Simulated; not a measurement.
# What PBE and MP2 cost for C4FeO4

C4FeO4 has 9 atoms, and is taken here as neutral and with spin multiplicity 3, which need not be its ground state. A run at the MP2/def2-TZVPP level needed 3.8 min, on 8 threads of an Arm Neoverse V1.

Neighbour distances: Fe–C 1.82 to 1.85 Å, C–O 1.14 Å. Single points, computed with an electronic-structure code. Settings: def2-TZVPP; unrestricted. Each one ran with 8 threads of an Arm Neoverse V1.

| Method | Energy (hartree) | Dipole (D) | Wall time | Notes |
| --- | --- | --- | --- | --- |
| LDA | −1711.40300 | 0.86 | 5.5 s | also forces |
| PBE-D4 | −1716.63455 | 0.89 | 9.2 s | also forces |
| B97M-V | −1716.93388 | 1.08 | 18 s | also forces |
| r²SCAN-D4 | −1717.08202 | 1.05 | 13 s | also forces |
| B3LYP-D4 | −1717.33315 | 1.12 | 14 s | also forces |
| PBE0-D4 | −1716.55524 | 1.16 | 15 s | also forces |
| ωB97M-V | −1717.09406 | 1.04 | 75 s | also forces |
| PBE-QIDH | −1716.33430 | – | 64 s |  |
| MP2 | −1715.55486 | – | 3.8 min |  |

No ratio to PBE-D4 is drawn for the higher levels, because of different settings or searches for a lower state. ⟨S²⟩ of the unrestricted determinant reaches 3.21, against 2.00 for a pure spin state.

The MP2 run was launched with `dft run input.yaml --threads 8 --pin off --max-ram 18432MiB --backend cpu --events-out ev --progress --plain --runs-dir out`.

Each time is the wall time of a single run on a host shared with other jobs, which makes it rough. The times of the program are those of a development build of December 2026. Unless noted, its times include a search for a lower state from other starts. Results belong to these settings; their convergence is not shown here.
